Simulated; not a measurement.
# C2H5B2Na at 2 levels of theory: results, times and hardware

C2H5B2Na has 10 atoms, and is taken here as neutral and with spin multiplicity 1. A run at the r²SCAN-D4/def2-SVP level (96 basis functions) took 1.9 s, on 2 threads of an Arm Neoverse V1. Every run below took under ten seconds.

Neighbour distances include: Na–C 2.56 to 2.85 Å, Na–B 2.31 to 2.83 Å, C–C 1.39 Å, B–C 1.47 to 1.48 Å. Single points, run with an electronic-structure code. Hardware for each run: 2 threads of an Arm Neoverse V1.

| Method | Basis | Energy (hartree) | Wall time | Notes |
| --- | --- | --- | --- | --- |
| r²SCAN-D4 | def2-SVP (96 functions) | −290.85149 | 1.9 s | no search from other starts |
| HF | STO-3G (34 functions) | −286.18319 | 0.14 s |  |

No cost ratio is given, since the runs differ in settings.

The r²SCAN-D4/def2-SVP run was launched with `dft run input.yaml --threads 2 --pin off --max-ram 4350MiB --events-out events.jsonl --progress --plain --runs-dir runs`.

Times are wall-clock times, each measured once on a shared host, where other jobs can slow it. The times of the program are those of a development build of December 2026. Unless noted, its times include a search for a lower state from other starts. The results hold for the settings shown, and need not be converged.
